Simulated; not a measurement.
# The cost of calculations on C2H7InO2

C2H7InO2 has 12 atoms, and is taken here as neutral and with spin multiplicity 3, which need not be its ground state. A run at the PBE0/def2-SVPD level (174 basis functions) needed 75 s, on 2 threads of an Arm Neoverse V1.

Neighbour distances include: In–O 2.01 Å, In–C 2.15 Å, C–C 1.52 Å, O–H 0.96 Å. Single point, computed with an electronic-structure code. Settings: def2-SVPD (174 functions); unrestricted; core potential. PBE0 took 75 s on 2 threads of an Arm Neoverse V1. Result: energy −420.42989 hartree.

Another geometry was used too. Neighbour distances include: In–O 2.01 Å, In–C 2.17 Å, C–C 1.53 Å, O–H 0.97 Å. Single point, run with an electronic-structure code. Settings: def2-SVP (117 functions); unrestricted; no search from other starts; core potential. r²SCAN-D4 took 5.7 s on 2 threads of an Arm Neoverse V1. Result: energy −420.62323 hartree.

The PBE0/def2-SVPD run was launched with `dft run input.yaml --threads 2 --pin off --max-ram 5220MiB --events-out events.jsonl --progress --plain --runs-dir runs`.

Times are wall-clock times, each measured once on a shared host, where other jobs can slow it. The program was a development build of December 2026, and later builds may differ in speed. Unless noted, its times include a search for a lower state from other starts. Results belong to these settings; their convergence is not shown here.
